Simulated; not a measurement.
# LaAsTe: results and run times by method

The system is a crystal of composition LaAsTe. A relaxation of the atoms at the r²SCAN level (12 atoms, 4×6×3 k mesh) finished in 2.8 min, on 2 threads of an Intel Xeon 6975P-C (Granite Rapids), building on an earlier run.

Starting cell: 12 atoms, space group Pnma, edges of 7.886, 4.199 and 10.365 Å, angles of 90°, 28.60 Å³ per atom. Relaxation of the atoms, run with an electronic-structure code. Further output: DOS, Bader charges, populations and fields on a grid. Settings: plane waves to 500 eV with PAW; a 4×6×3 k mesh; no spin polarisation; started from an earlier run. r²SCAN took 2.8 min on 2 threads of an Intel Xeon 6975P-C (Granite Rapids). Result: gap 0.39 eV.

Starting cell: 12 atoms, space group Pnma, edges of 7.933, 4.200 and 10.402 Å, angles of 90°, 28.88 Å³ per atom. Relaxation of cell and atoms, computed with an electronic-structure code. Settings: plane waves to 420 eV with PAW; a 6×8×4 k mesh; no spin polarisation. PBE took 12 min on 1 thread of an Arm Neoverse V1. Result: relaxed volume 28.86 Å³/atom, gap 0.13 eV.

The r²SCAN run was launched with `dft run input.yaml --threads 2 --pin off --max-ram 3584MiB --backend cpu --events-out ev --progress --plain --runs-dir out`.

Each time is the wall time of a single run on a host shared with other jobs, which makes it rough. The times of the program are those of a development build of December 2026. Gaps are read on the k mesh, which can miss the band edges. Results belong to these settings; their convergence is not shown here.
